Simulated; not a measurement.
# What r²SCAN and CCSD(T) cost for CH2NSn

CH2NSn (SMILES C=[N+]=[Sn]) has 5 atoms, and is taken here with a charge of +1 and with spin multiplicity 1. A run at the CCSD(T)/def2-TZVPP level (140 basis functions) finished in 17 s, on 1 thread of an Arm Neoverse V1. Every run below took under a minute.

Neighbour distances: Sn–N 1.98 Å, C–N 1.26 Å, C–H 1.11 Å. Single points, computed with an electronic-structure code. Settings: core potential. Hardware for each run: 1 thread of an Arm Neoverse V1.
- PBE0 (def2-TZVPD, 148 functions; also forces): 4.5 s; energy −308.00957 hartree, HOMO–LUMO gap 3.74 eV
- CCSD(T) (def2-TZVPP, 140 functions; 6 frozen orbitals): 17 s; energy −307.28254 hartree, correlation energy −0.66747 hartree

No cost ratio is given, since the runs differ in settings.

Another geometry was used too. Neighbour distances: Sn–N 1.99 Å, C–N 1.27 Å, C–H 1.09 Å. Single point, run with an electronic-structure code. Settings: def2-SVP (64 functions); no search from other starts; core potential. r²SCAN-D4 took 1.6 s on 1 thread of an Arm Neoverse V1. Result: energy −308.02479 hartree.

The CCSD(T)/def2-TZVPP run was launched with `dft run input.yaml --threads 1 --pin off --max-ram 2610MiB --events-out events.jsonl --progress --plain --runs-dir runs`.

Each time is the wall time of a single run on a host shared with other jobs, which makes it rough. The program was a development build of December 2026, and later builds may differ in speed. Unless noted, its times include a search for a lower state from other starts. The results hold for the settings shown, and need not be converged.
